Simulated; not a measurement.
AlSi5H12 at 2 levels of theory: results, times and hardware

AlSi5H12 has 18 atoms, and is taken here with a charge of −1 and with spin multiplicity 3, which need not be its ground state. A run at the PBE0-D4/def2-SVP level (168 basis functions) finished in 16 s, on 4 threads of an Arm Neoverse V1. Every run below took under a minute.

Neighbour distances: Si–Si 2.35 to 2.36 Å, Al–Si 2.50 Å, Si–H 1.50 to 1.51 Å, Al–H 1.62 Å. Single points, computed with an electronic-structure code. Settings: def2-SVP (168 functions); unrestricted; no search from other starts. Each run used 4 threads of an Arm Neoverse V1.

Method   Energy (hartree)  Wall time  Notes
PBE-D4   −1695.60740       7.0 s      started from an earlier run
PBE0-D4  −1695.78013       16 s

No ratio is drawn from the two times, since the runs differ in settings. The highest filled level lies above zero in at least one run, where the extra charge is then held only by the finite basis.

The PBE0-D4 run was launched with:
    dft run in.yaml --threads 4 --pin off --events-out ev --progress --plain --max-ram 4787MiB

Times are wall-clock times, each measured once on a host shared with other jobs, which makes it rough. The program was a development build of December 2026, and later builds may differ in speed. Results belong to these settings; their convergence is not shown here.
